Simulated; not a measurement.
Timings for C5H5FO: HF and r²SCAN

C5H5FO (SMILES C=CC(C=O)=CF) has 12 atoms, and is taken here as neutral and with spin multiplicity 1. A run at the r²SCAN-D4/def2-SVP level (123 basis functions) took 1.5 s, on 2 threads of an Intel Xeon 6975P-C (Granite Rapids).

Neighbour distances: C–F 1.33 Å, C–O 1.20 Å, C–C 1.33 to 1.48 Å, C–H 1.08 to 1.11 Å. Single points, computed with an electronic-structure code. Hardware for each run: 2 threads of an Intel Xeon 6975P-C (Granite Rapids).

Method     Basis                     Energy (hartree)  HOMO–LUMO gap (eV)  Wall time  Notes
r²SCAN-D4  def2-SVP (123 functions)  −368.07390        3.42                1.5 s      no search from other starts
HF         STO-3G (40 functions)     −361.70123        –                   0.16 s

No ratio is drawn from the two times, since the runs differ in settings.

The r²SCAN-D4/def2-SVP run was launched with:
    dft run input.yaml --threads 2 --pin off --max-ram 5220MiB --events-out events.jsonl --progress --plain --runs-dir runs

Each time is the wall time of a single run on a host shared with other jobs, which makes it rough. The times of the program are those of a development build of December 2026. Unless noted, its times include a search for a lower state from other starts. The results hold for the settings shown, and need not be converged.
